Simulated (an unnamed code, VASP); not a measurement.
How long does r²SCAN take for LaRh?

The system is a crystal of composition LaRh. A relaxation of cell and atoms at the r²SCAN+rVV10 level (4 atoms, 6×6×8 k mesh) took 3.4 h in VASP, with 1 MPI rank on an Intel Xeon (Emerald Rapids).

Starting cell: 4 atoms, space group Cmcm, edges of 7.208, 7.208 and 4.086 Å, angles of 124.5°, 124.5° and 31.8°, 22.60 Å³ per atom. Relaxation of cell and atoms, run with VASP 6.6.1. Settings: plane waves to 550 eV with PAW (La, Rh_pv); a 6×6×8 k mesh; no spin polarisation. r²SCAN+rVV10 took 3.4 h with 1 MPI rank on an Intel Xeon (Emerald Rapids). Result: relaxed volume 23.32 Å³/atom, no gap.

The time of r²SCAN+rVV10 includes a first relaxation with PBE, which took 52 min.

Starting cell: 16 atoms, space group P1, edges of 14.108, 7.119 and 8.128 Å, angles of 124°, 123.8° and 32.4°, 22.27 Å³ per atom. Relaxation of cell and atoms, run with the unnamed code. Settings: plane waves to 420 eV with PAW; a 2×6×4 k mesh; no spin polarisation; PBEsol. Result: relaxed volume 22.60 Å³/atom, no gap.

A busy host probably lengthened the run of PBEsol.

Each step of the r²SCAN+rVV10 run was launched with:
    mpirun -np 1 vasp_std > vasp.out

Times are wall-clock times, each measured once on a shared host, where other jobs can slow it. The unnamed code was a development build of December 2026. Results belong to these settings; their convergence is not shown here.
